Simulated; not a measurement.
# KO2Cl at 4 levels of theory: results, times and hardware

The system is a crystal of composition KO2Cl. A run at the PBE0 level (8 atoms, 4×4×4 k mesh) finished in 1.8 min, on 2 threads of an Intel Xeon Platinum 8375C (Ice Lake). Every run below took under five minutes.

Starting cell: 8 atoms, space group Cmcm, edges of 4.429, 4.429 and 7.375 Å, angles of 90°, 90° and 92.2°, 18.07 Å³ per atom. Relaxations of cell and atoms, computed with an electronic-structure code. Settings: a 6×6×4 k mesh; no spin polarisation. Each one ran with 2 threads of an Intel Xeon Platinum 8375C (Ice Lake).
- LDA (plane waves to 420 eV with PAW (an earlier set)): 41 s; relaxed volume 15.99 Å³/atom, gap 1.81 eV
- PBE (plane waves to 420 eV with PAW (an earlier set)): 48 s; relaxed volume 19.54 Å³/atom, gap 2.33 eV
- r²SCAN (plane waves to 500 eV with PAW (an earlier set)): 46 s; relaxed volume 17.84 Å³/atom, gap 2.64 eV

No ratio to PBE is drawn for r²SCAN, since the runs differ in settings.

Another cell: 8 atoms, space group Cmcm, edges of 4.412, 4.412 and 7.338 Å, angles of 90°, 90° and 91.7°, 17.84 Å³ per atom. Single point with forces, stress, DOS, Bader charges, populations and fields on a grid, run with an electronic-structure code. Settings: plane waves to 420 eV with PAW (an earlier set); a 4×4×4 k mesh; no spin polarisation. PBE0 took 1.8 min on 2 threads of an Intel Xeon Platinum 8375C (Ice Lake). Result: gap 4.75 eV, pressure −0.1 GPa, largest force 0.559 eV/Å.

The forces show that the atoms are well away from equilibrium.

The PBE0 run was launched with `dft run input.yaml --threads 2 --pin off --max-ram 5632MiB --backend cpu --events-out ev --progress --plain --runs-dir out`.

Times are wall-clock times, each measured once on a host shared with other jobs, which makes it rough. The times of the program are those of a development build of December 2026. Gaps are read on the k mesh, which can miss the band edges. The results hold for the settings shown, and need not be converged.
